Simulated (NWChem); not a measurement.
# Timings for CH4GeN: SVWN5, PBE0 and more

CH4GeN (SMILES [N]=[CH][GeH3]) has 7 atoms, and is taken here as neutral and with spin multiplicity 2. A run at the PBE0/def2-SVP level (80 basis functions) took 1.9 min in NWChem, on 1 thread of an AMD EPYC 7571. Every run below took under five minutes.

Neighbour distances: Ge–C 2.03 Å, C–N 1.20 Å, Ge–H 1.49 to 1.51 Å, C–H 1.09 Å. Single points with forces, computed with NWChem 7.3.0. Settings: unrestricted.
- SVWN5 (6-31G**, 80 functions): 69 s on 1 thread of an AMD EPYC 7571; energy −2167.90327 hartree, dipole 2.53 D
- HF (def2-SVP, 80 functions): 67 s on 1 thread of an AMD EPYC 7571; energy −2169.61565 hartree, dipole 2.48 D
- B3LYP (6-31G*, 73 functions; Cartesian functions): 55 s on 1 thread of an Intel Xeon 6975P-C (Granite Rapids); energy −2171.94658 hartree, dipole 2.48 D
- PBE0 (def2-SVP, 80 functions): 1.9 min on 1 thread of an AMD EPYC 7571; energy −2171.47097 hartree, dipole 2.48 D

No ratio to SVWN5/6-31G** is drawn for B3LYP/6-31G* or PBE0/def2-SVP, since the runs differ in hardware or settings.

The PBE0/def2-SVP run was launched with `python run.py`.

Times are wall-clock times, each measured once on a shared host, where other jobs can slow it. The results hold for the settings shown, and need not be converged.
